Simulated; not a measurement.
How long does r²SCAN take for SrTl2?

The system is a crystal of composition SrTl2. A relaxation of cell and atoms at the r²SCAN level (3 atoms, 6×6×4 k mesh) needed 45 s, on 1 thread of a virtual AMD Turin (Zen 5). Every run below took under a minute.

Starting cell: 3 atoms, space group P6/mmm, edges of 4.562, 4.562 and 4.926 Å, angles of 90°, 90° and 120°, 29.60 Å³ per atom. Relaxations of cell and atoms, run with an electronic-structure code. Settings: a 6×6×4 k mesh; no spin polarisation.

Method  Basis        Relaxed volume (Å³/atom)  Gap (eV)  Wall time  Hardware
PBE     PAW, 420 eV  34.04                     none      27 s       1 thread, Intel Xeon Platinum 8259CL (Cascade Lake)
r²SCAN  PAW, 500 eV  32.45                     none      45 s       1 thread, virtual AMD Turin (Zen 5)

No ratio is drawn from the two times, since the runs differ in hardware and settings.

The r²SCAN run was launched with:
    dft run input.yaml --threads 1 --pin off --max-ram 3072MiB --backend cpu --events-out ev --progress --plain --runs-dir out

Times are wall-clock times, each measured once on a shared host, where other jobs can slow it. The program was a development build of December 2026, and later builds may differ in speed. The results hold for the settings shown, and need not be converged.
